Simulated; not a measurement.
# Timings for CH6AlClSi: PBE, CCSD(T) and more

CH6AlClSi has 10 atoms, and is taken here as neutral and with spin multiplicity 1. A run at the CCSD(T)/def2-TZVPP level (241 basis functions) took 65 s, on 4 threads of an Arm Neoverse V2. Every run below took under five minutes.

Neighbour distances include: Al–Cl 2.11 Å, Al–Si 2.45 Å, Al–C 1.94 Å, Si–H 1.49 Å. Single points, run with an electronic-structure code. Each run used 4 threads of an Arm Neoverse V2.

| Method | Basis | Energy (hartree) | Correlation energy (hartree) | HOMO–LUMO gap (eV) | Wall time | Notes |
| --- | --- | --- | --- | --- | --- | --- |
| LDA | def2-TZVPP (241 functions) | −1029.83849 | – | – | 1.1 s |  |
| PBE-D4 | def2-TZVPP (241 functions) | −1033.42174 | – | – | 1.8 s |  |
| B97M-V | def2-TZVPP (241 functions) | −1033.70819 | – | – | 7.0 s |  |
| r²SCAN-D4 | def2-TZVPP (241 functions) | −1033.84773 | – | – | 3.5 s |  |
| B3LYP-D4 | def2-TZVPP (241 functions) | −1034.03530 | – | – | 2.4 s |  |
| PBE0-D4 | def2-TZVPP (241 functions) | −1033.52237 | – | 5.91 | 2.8 s |  |
| ωB97M-V | def2-TZVPP (241 functions) | −1033.85911 | – | – | 7.5 s |  |
| B2PLYP | def2-TZVPP (241 functions) | −1033.54574 | – | – | 4.4 s | 16 frozen orbitals |
| MP2 | def2-QZVPP (447 functions) | −1032.48312 | −0.61608 | – | 16 s | 16 frozen orbitals |
| RPA@PBE | def2-TZVPP (241 functions) | −1032.81315 | −1.02746 | – | 3.8 s | 16 frozen orbitals |
| CCSD(T) | def2-TZVPP (241 functions) | −1032.49211 | −0.65560 | – | 65 s | 16 frozen orbitals |

At the same numerical settings on the same kind of machine, B2PLYP/def2-TZVPP took about 2.5 times as long as PBE-D4/def2-TZVPP, RPA@PBE/def2-TZVPP about 2.2 times and CCSD(T)/def2-TZVPP about 37 times. No ratio to PBE-D4/def2-TZVPP is drawn for MP2/def2-QZVPP, since the runs differ in settings.

The CCSD(T)/def2-TZVPP run was launched with `dft run in.yaml --threads 4 --pin off --events-out ev --progress --plain --max-ram 9574MiB`.

Times are wall-clock times, each measured once on a host shared with other jobs, which makes it rough. The times of the program are those of a development build of December 2026. Unless noted, its times include a search for a lower state from other starts. The results hold for the settings shown, and need not be converged.
